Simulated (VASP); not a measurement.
# CdZn5Te5Se: results and run times by method

The system is an interface cell of composition CdZn5Te5Se. A run at the HSE06 level (12 atoms, 4×3×1 k mesh) took 14 min in VASP, with 4 MPI ranks on an Intel Xeon Platinum 8375C (Ice Lake).

Cell: 12 atoms, edges of 4.289, 6.066 and 12.854 Å, angles of 90°. Single points with forces and stress, run with VASP 6.6.1. Settings: plane waves to 400 eV with PAW (Cd, Se, Te, Zn); no spin polarisation.
- PBEsol (6×4×2 mesh): 5.0 min with 1 MPI rank on an AMD EPYC (Zen 5); gap 1.00 eV, largest force 0.012 eV/Å
- HSE06 (4×3×1 mesh; PRECFOCK = Fast; also fields on a grid): 14 min with 4 MPI ranks on an Intel Xeon Platinum 8375C (Ice Lake); gap 2.00 eV, largest force 0.034 eV/Å

No cost ratio is given, since the runs differ in hardware and settings. The time of HSE06 includes a first step with PBE, which took 44 s.

Each step of the HSE06 run was launched with `mpirun -np 4 vasp_std > vasp.out`.

Each time is the wall time of a single run on a host shared with other jobs, which makes it rough. Gaps lie between the cell's highest filled and lowest empty level on the k mesh. Results belong to these settings; their convergence is not shown here.
